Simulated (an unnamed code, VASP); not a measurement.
# TaC: results and run times by method

The system is a crystal of composition TaC. A run at the B3LYP level (2 atoms, 5×5×5 k mesh) needed 27 s in the unnamed code, on one NVIDIA H100 GPU and 2 threads of an AMD EPYC 7R13 (Zen 3).

Cell: 2 atoms, space group P-6m2, edges of 3.052, 3.052 and 2.878 Å, angles of 90°, 90° and 120°, 11.61 Å³ per atom. Single points with forces and stress, run with the unnamed code. Settings: no spin polarisation.

| Method | Basis | k mesh | Gap (eV) | Pressure (GPa) | Wall time | Hardware |
| --- | --- | --- | --- | --- | --- | --- |
| PBE | all-electron LAPW | 6×6×5 | none | 0.7 | 17 s | 1 thread, AMD EPYC (Zen 3) |
| B3LYP | PAW, 420 eV | 5×5×5 | none | 2.8 | 27 s | 1 × NVIDIA H100 + 2 threads, AMD EPYC 7R13 (Zen 3) |
| r²SCAN0 | PAW, 500 eV | 5×5×5 | none | −7.0 | 41 s | 1 × NVIDIA H100 + 2 threads, AMD EPYC 7R13 (Zen 3) |
| r²SCANh | PAW, 500 eV | 5×5×5 | none | −4.6 | 1.9 min | 1 × NVIDIA H100 + 2 threads, AMD EPYC 7R13 (Zen 3) |

No ratio to PBE is drawn for B3LYP, r²SCAN0 or r²SCANh, since the runs differ in hardware and settings. A busy host probably lengthened the run of r²SCAN0.

Starting cell: 2 atoms, space group P-6m2, edges of 2.977, 2.977 and 2.899 Å, angles of 90°, 90° and 120°, 11.12 Å³ per atom. Relaxation of cell and atoms, run with VASP 6.6.1. Settings: plane waves to 600 eV with PAW (C, Ta_pv); a 6×6×8 k mesh; no spin polarisation; r²SCAN with 1 MPI rank on an AMD EPYC 7R43 (Zen 3). Result: relaxed volume 11.54 Å³/atom, no gap.

r²SCAN includes a first step with PBE.

Starting cell: 2 atoms, space group P-6m2, edges of 3.052, 3.052 and 2.878 Å, angles of 90°, 90° and 120°, 11.61 Å³ per atom. Relaxation of cell and atoms, run with the unnamed code. Further output: fields on a grid. Settings: plane waves to 420 eV with PAW; a 5×5×5 k mesh; no spin polarisation. B3LYP took 46 s on one NVIDIA H100 GPU and 2 threads of an AMD EPYC 7R13 (Zen 3). Result: relaxed volume 11.73 Å³/atom, no gap.

Each step of the r²SCAN run was launched with `mpirun -np 1 vasp_std > vasp.out`.

Times are wall-clock times, each measured once on a host shared with other jobs, which makes it rough. Other jobs may have used the GPU too. The times of the unnamed code are those of a development build of December 2026. The 5×5×5 mesh is coarse, and a denser one would cost more. The results hold for the settings shown, and need not be converged.
